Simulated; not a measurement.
How long does CCSD(T) take for C5H4F6?

C5H4F6 (SMILES FC1CC(F)(F)C(F)(F)C1F) has 15 atoms, and is taken here as neutral and with spin multiplicity 1. A run at the CCSD(T)/def2-TZVPP level (397 basis functions) needed 59 s, on one NVIDIA H100 GPU and 4 threads of an AMD EPYC 7R13 (Zen 3). Every run below took under a minute.

Neighbour distances: C–F 1.33 to 1.37 Å, C–C 1.51 to 1.54 Å, C–H 1.09 Å. Single points, run with an electronic-structure code. Each run used one NVIDIA H100 GPU and 4 threads of an AMD EPYC 7R13 (Zen 3).

Method     Basis                       Energy (hartree)  Correlation energy (hartree)  HOMO–LUMO gap (eV)  Dipole (D)  Wall time  Notes
LDA        def2-TZVPP (397 functions)  −786.80546        –                             6.82                –           4.1 s
revPBE-D4  def2-TZVPP (397 functions)  −792.10821        –                             6.96                –           4.3 s
B97M-V     def2-TZVPP (397 functions)  −792.12573        –                             7.80                –           4.3 s
r²SCAN-D4  def2-TZVPP (397 functions)  −791.98674        –                             7.62                1.95        5.5 s      also forces
BHLYP-D4   def2-TZVPP (397 functions)  −792.01109        –                             12.50               –           8.0 s
HSE06-D4   def2-TZVPP (397 functions)  −791.51923        –                             8.93                –           12 s
PBE0-D4    def2-TZVPP (397 functions)  −791.55421        –                             9.73                –           3.6 s
PBE-QIDH   def2-TZVPP (397 functions)  −791.44178        –                             –                   –           7.0 s      11 frozen orbitals
MP2        def2-QZVPP (747 functions)  −791.14536        −2.48090                      –                   –           12 s       11 frozen orbitals
RPA@PBE    def2-TZVPP (397 functions)  −791.96722        −3.46951                      –                   –           6.0 s      11 frozen orbitals
CCSD(T)    def2-TZVPP (397 functions)  −791.02331        −2.39190                      –                   –           59 s       11 frozen orbitals

No ratio to LDA/def2-TZVPP is drawn for the higher levels, because of different settings or a GPU on a shared host.

The CCSD(T)/def2-TZVPP run was launched with:
    dft run in.yaml --threads 4 --pin off --events-out ev --progress --plain --max-ram 66560MiB --backend cuda --devices 0, --max-vram 37GiB

Times are wall-clock times, each measured once on a host shared with other jobs, which makes it rough. Other jobs may have used the GPU too. The times of the program are those of a development build of December 2026. Unless noted, its times include a search for a lower state from other starts. The results hold for the settings shown, and need not be converged.
